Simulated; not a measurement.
# The cost of calculations on KSr2Hf2

The system is a crystal of composition KSr2Hf2. A run at the r²SCAN level (5 atoms, 10×10×10 k mesh) finished in 87 s, on 1 thread of an Intel Xeon Platinum 8488C (Sapphire Rapids). Every run below took under five minutes.

Cell: 5 atoms, space group I4/mmm, edges of 13.582 Å, angles of 162.7°, 162.7° and 24.6°, 44.42 Å³ per atom. Single points with forces and stress, run with an electronic-structure code. Settings: a 10×10×10 k mesh; no spin polarisation. Each run used 1 thread of an Intel Xeon Platinum 8488C (Sapphire Rapids).
- PBE (plane waves to 420 eV with PAW; also bands on a path, DOS, Bader charges and populations): 2.8 min; no gap, pressure 0.0 GPa, largest force 0.008 eV/Å
- r²SCAN (plane waves to 500 eV with PAW): 87 s; no gap, pressure 0.0 GPa, largest force 0.099 eV/Å

No ratio is drawn from the two times, since the runs differ in settings.

The r²SCAN run was launched with `dft run input.yaml --threads 1 --pin off --max-ram 2560MiB --backend cpu --events-out ev --progress --plain --runs-dir out`.

Each time is the wall time of a single run on a host shared with other jobs, which makes it rough. The times of the program are those of a development build of December 2026. The results hold for the settings shown, and need not be converged.
